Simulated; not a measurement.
# How long does PBE0 take for C39H29F3O?

C39H29F3O (SMILES COc1ccc(-c2ccc(C=Cc3ccc(C=Cc4ccc(C=Cc5ccc(C(F)=C(F)F)cc5)cc4)cc3)cc2)cc1) has 72 atoms, and is taken here as neutral and with spin multiplicity 1. A run at the PBE0-D4/def2-SVP level (747 basis functions) finished in 7.5 s, on one NVIDIA H100 GPU and 2 threads of an AMD EPYC 7R13 (Zen 3), building on an earlier run. Every run below took under a minute.

Neighbour distances: C–F 1.31 to 1.35 Å, C–O 1.35 to 1.41 Å, C–C 1.35 to 1.48 Å, C–H 1.09 to 1.11 Å. Single points, run with an electronic-structure code. Settings: def2-SVP (747 functions); no search from other starts; density fitting; started from an earlier run. Each one ran with one NVIDIA H100 GPU and 2 threads of an AMD EPYC 7R13 (Zen 3).
- PBE-D4: 5.5 s; energy −1874.79040 hartree, HOMO–LUMO gap 1.70 eV
- r²SCAN-D4 (also forces): 11 s; energy −1875.94360 hartree, HOMO–LUMO gap 1.84 eV, dipole 4.26 D
- PBE0-D4 (also forces): 7.5 s; energy −1874.91244 hartree, HOMO–LUMO gap 3.02 eV, dipole 4.09 D

No ratio to PBE-D4 is drawn for r²SCAN-D4 or PBE0-D4, since the runs differ in settings.

The PBE0-D4 run was launched with `dft run in.yaml --threads 2 --pin off --events-out ev --progress --plain --max-ram 20480MiB --backend cuda --devices 0, --max-vram 18GiB`.

Each time is the wall time of a single run on a host shared with other jobs, which makes it rough. Other jobs may have used the GPU too. The times of the program are those of a development build of December 2026. Results belong to these settings; their convergence is not shown here.
